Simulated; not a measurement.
CH2BClF at 10 levels of theory: results, times and hardware

CH2BClF has 6 atoms, and is taken here as neutral and with spin multiplicity 2. A run at the CCSD(T)/def2-SVP level (70 basis functions) took 8.7 s, on 1 thread of an Arm Neoverse V1. Every run below took under a minute.

Neighbour distances: B–Cl 1.76 Å, B–F 1.32 Å, B–C 1.53 Å, C–H 1.09 Å. Single points, run with an electronic-structure code. Settings: def2-SVP (70 functions); unrestricted. Each one ran with 1 thread of an Arm Neoverse V1.

Method   Energy (hartree)  Correlation energy (hartree)  Wall time  Notes
PBE      −623.60701        –                             2.3 s
SVWN5    −621.21676        –                             1.1 s
r²SCAN   −623.87897        –                             4.8 s
HF       −622.46248        –                             0.64 s
B3LYP    −624.00585        –                             2.7 s
PBE0-D4  −623.66313        –                             2.8 s
ωB97M-V  −623.90913        –                             13 s
B2PLYP   −623.69252        –                             3.3 s      8 frozen orbitals
MP2      −622.97010        −0.50762                      0.74 s     8 frozen orbitals
CCSD(T)  −623.01670        −0.55422                      8.7 s      8 frozen orbitals

No ratio to PBE is drawn for the higher levels, because of different settings or searches for a lower state. MP2 gives 92 % of the correlation energy of CCSD(T).

The CCSD(T) run was launched with:
    dft run in.yaml --threads 1 --pin off --max-ram 3480MiB --events-out events.jsonl --progress --plain --runs-dir runs

Times are wall-clock times, each measured once on a host shared with other jobs, which makes it rough. The program was a development build of December 2026, and later builds may differ in speed. Unless noted, its times include a search for a lower state from other starts. The results hold for the settings shown, and need not be converged.
